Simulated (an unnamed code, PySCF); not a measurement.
C3H10N2OSi at 4 levels of theory: results, times and hardware

C3H10N2OSi (SMILES CO[SiH]1NCCN1) has 17 atoms, and is taken here as neutral and with spin multiplicity 1. A run at the CCSD(T)/def2-SVP level (152 basis functions) needed 39 s in the unnamed code, on 4 threads of an Arm Neoverse V1.

Neighbour distances include: Si–O 1.66 Å, Si–N 1.73 Å, C–O 1.40 Å, C–N 1.45 Å. Single points, computed with the unnamed code. Each run used 4 threads of an Arm Neoverse V1.

Method   Basis                       Energy (hartree)  Correlation energy (hartree)  Wall time  Notes
MP2      def2-TZVPP (368 functions)  −593.62900        −1.28525                      11 s       11 frozen orbitals
CCSD(T)  def2-SVP (152 functions)    −593.00858        −1.12859                      39 s       11 frozen orbitals

No ratio is drawn from the two times, since the runs differ in settings.

Another geometry was used too. Neighbour distances include: Si–O 1.62 Å, Si–N 1.71 to 1.73 Å, C–O 1.39 Å, C–N 1.44 to 1.45 Å. NMR calculation with fields on a grid, computed with PySCF 2.14.0 (with in-house routines). Settings: pcSseg-1 (176 functions); density fitting; PBE0. Result: mean C shielding 139.5 ppm, mean H shielding 28.76 ppm, HOMO–LUMO gap 7.59 eV.

Another geometry was used too. Neighbour distances include: Si–O 1.61 Å, Si–N 1.70 to 1.72 Å, C–O 1.39 Å, C–N 1.44 Å. Single point, computed with the unnamed code. Settings: def2-SVP (152 functions); no search from other starts. r²SCAN-D4 took 2.1 s on 4 threads of an Arm Neoverse V1. Result: energy −594.09880 hartree.

The CCSD(T)/def2-SVP run was launched with:
    dft run input.yaml --threads 4 --pin off --max-ram 7830MiB --events-out events.jsonl --progress --plain --runs-dir runs

Each time is the wall time of a single run on a shared host, where other jobs can slow it. The times of the unnamed code are those of a development build of December 2026. Unless noted, its times include a search for a lower state from other starts. Results belong to these settings; their convergence is not shown here.
